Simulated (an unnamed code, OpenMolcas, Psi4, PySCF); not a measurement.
SnN2H4: results and run times by method

SnN2H4 (SMILES [NH2][Sn][NH2]) has 7 atoms, and is taken here as neutral and with spin multiplicity 1. A run at the CCSD(T)/def2-TZVPP level (168 basis functions) finished in 29 s in the unnamed code, on 4 threads of an Arm Neoverse V1.

Neighbour distances: Sn–N 2.02 Å, N–H 1.01 Å. Single points, computed with the unnamed code. Settings: core potential. Each one ran with 4 threads of an Arm Neoverse V1.

Method        Basis                       Energy (hartree)  Correlation energy (hartree)  HOMO–LUMO gap (eV)  Dipole (D)  Wall time  Notes
LDA           def2-TZVPP (168 functions)  −325.04617        –                             3.51                –           0.60 s
BLYP-D4       def2-TZVPP (168 functions)  −326.22538        –                             3.45                –           1.0 s
B97M-V        def2-TZVPP (168 functions)  −326.27318        –                             3.87                –           4.1 s
r²SCAN-D4     def2-TZVPP (168 functions)  −326.31595        –                             3.89                0.70        2.1 s      also forces
CAM-B3LYP-D4  def2-TZVPP (168 functions)  −326.23675        –                             7.78                –           1.4 s
HSE06-D4      def2-TZVPP (168 functions)  −326.16761        –                             4.73                –           1.4 s
PBE0-D4       def2-TZVPP (168 functions)  −326.17519        –                             5.50                –           1.3 s
PBE-QIDH      def2-TZVPP (168 functions)  −325.95771        –                             –                   –           2.5 s      6 frozen orbitals
MP2           def2-QZVPP (316 functions)  −325.65960        −0.99405                      –                   –           6.5 s      6 frozen orbitals
RPA@PBE       def2-TZVPP (168 functions)  −325.73908        −1.12397                      –                   –           3.0 s      6 frozen orbitals
CCSD(T)       def2-TZVPP (168 functions)  −325.43993        −0.78241                      –                   –           29 s       6 frozen orbitals

With matching settings and hardware, PBE-QIDH/def2-TZVPP took about 2.5 times as long as BLYP-D4/def2-TZVPP, RPA@PBE/def2-TZVPP about 3.0 times and CCSD(T)/def2-TZVPP about 29 times. No ratio to BLYP-D4/def2-TZVPP is drawn for r²SCAN-D4/def2-TZVPP or MP2/def2-QZVPP, since the runs differ in settings.

Neighbour distances: Sn–N 2.02 Å, N–H 1.01 Å. Single points, computed with PySCF 2.14.0. Settings: def2-TZVPP (168 functions); core potential. Each one ran with 1 thread of an Arm Neoverse V2.

Method     Energy (hartree)  Correlation energy (hartree)  HOMO–LUMO gap (eV)  Dipole (D)  Notes
PBE-D4     −326.16666        –                             3.52                0.70
r²SCAN-D4  −326.31593        –                             3.89                0.70
B3LYP-D4   −326.38431        –                             5.02                0.49
B2PLYP     −326.00359        –                             –                   –           6 frozen orbitals
MP2        −325.40736        −0.74983                      –                   –           6 frozen orbitals

No ratio to PBE-D4 is drawn for the higher levels, since the runs differ in settings.

Another geometry was used too. Neighbour distances: Sn–N 2.04 Å, N–H 1.01 Å. Single points, computed with Psi4 1.11. Settings: def2-SVP (74 functions); core potential.

Method      Energy (hartree)  Correlation energy (hartree)  HOMO–LUMO gap (eV)  Dipole (D)  Hardware                                       Notes
HSE06       −326.02593        –                             4.56                0.93        1 thread, Intel Xeon at 2.6 GHz (Ice Lake)
DSD-PBEP86  −325.45118        –                             –                   –           1 thread, Intel Xeon at 2.6 GHz (Ice Lake)     6 frozen orbitals; density fitting for correlation
CCSD(T)     −324.99056        −0.48818                      –                   –           1 thread, Intel Xeon 6975P-C (Granite Rapids)  6 frozen orbitals

No ratio to HSE06 is drawn for DSD-PBEP86 or CCSD(T), since the runs differ in hardware or settings.

The geometry is the same as just above. Single points, run with OpenMolcas 26.06. Each one ran with 1 thread of an Arm Neoverse V2.

Method  Basis                      Energy (hartree)  Correlation energy (hartree)  HOMO–LUMO gap (eV)  Dipole (D)  Notes
PBE     3-21G (57 functions)       −6109.45923       –                             3.32                2.25        also forces
r²SCAN  STO-3G (41 functions)      −6075.90280       –                             3.95                1.56        also forces
HF      def2-SVP (74 functions)    −324.50238        –                             10.72               0.54        core potential; also forces
B3LYP   def2-SVP (74 functions)    −326.21657        –                             4.88                0.89        core potential; also forces
B2PLYP  def2-TZVP (136 functions)  −325.99526        –                             –                   –           6 frozen orbitals; core potential
MP2     def2-SVP (74 functions)    −324.94763        −0.44525                      –                   –           6 frozen orbitals; core potential

The CCSD(T)/def2-TZVPP run was launched with:
    dft run in.yaml --threads 4 --pin off --events-out ev --progress --plain --max-ram 10444MiB

Times are wall-clock times, each measured once on a host shared with other jobs, which makes it rough. The unnamed code was a development build of December 2026, and later builds may differ in speed. Unless noted, its times include a search for a lower state from other starts. Results belong to these settings; their convergence is not shown here.
